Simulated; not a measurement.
# How long does BHLYP take for TaH3O2ClF3?

TaH3O2ClF3 has 10 atoms, and is taken here as neutral and with spin multiplicity 1. A geometry optimisation at the BHLYP-D4/def2-SVP level (135 basis functions) took 47 s, on 4 threads of an Arm Neoverse V1.

Neighbour distances at the start include: Ta–Cl 2.29 Å, Ta–F 1.88 to 1.90 Å, Ta–O 1.85 to 1.98 Å, F–H 0.92 Å. No bond of normal length joins TaH2O2ClF2 and HF, which come within 2.21 Å. Geometry optimisation, computed with an electronic-structure code. Settings: def2-SVP (135 functions); core potential. BHLYP-D4 took 47 s on 4 threads of an Arm Neoverse V1. Result: energy −968.51758 hartree, dipole 2.37 D.

Neighbour distances at the start include: Ta–Cl 2.40 Å, Ta–F 1.89 to 1.90 Å, Ta–O 1.89 to 1.99 Å, F–H 0.94 Å. No bond of normal length joins TaH2O2ClF2 and HF, which come within 2.20 Å. Geometry optimisation, computed with an electronic-structure code. Settings: def2-SVP (135 functions); core potential. BLYP-D4 took 29 s on 4 threads of an Arm Neoverse V2. Result: energy −968.78449 hartree, dipole 3.63 D.

The BHLYP-D4 run was launched with `dft run input.yaml --threads 4 --pin off --max-ram 5120MiB --backend cpu --events-out ev --progress --plain --runs-dir out`.

Each time is the wall time of a single run on a host shared with other jobs, which makes it rough. The program was a development build of December 2026, and later builds may differ in speed. Unless noted, its times include a search for a lower state from other starts. The results hold for the settings shown, and need not be converged.
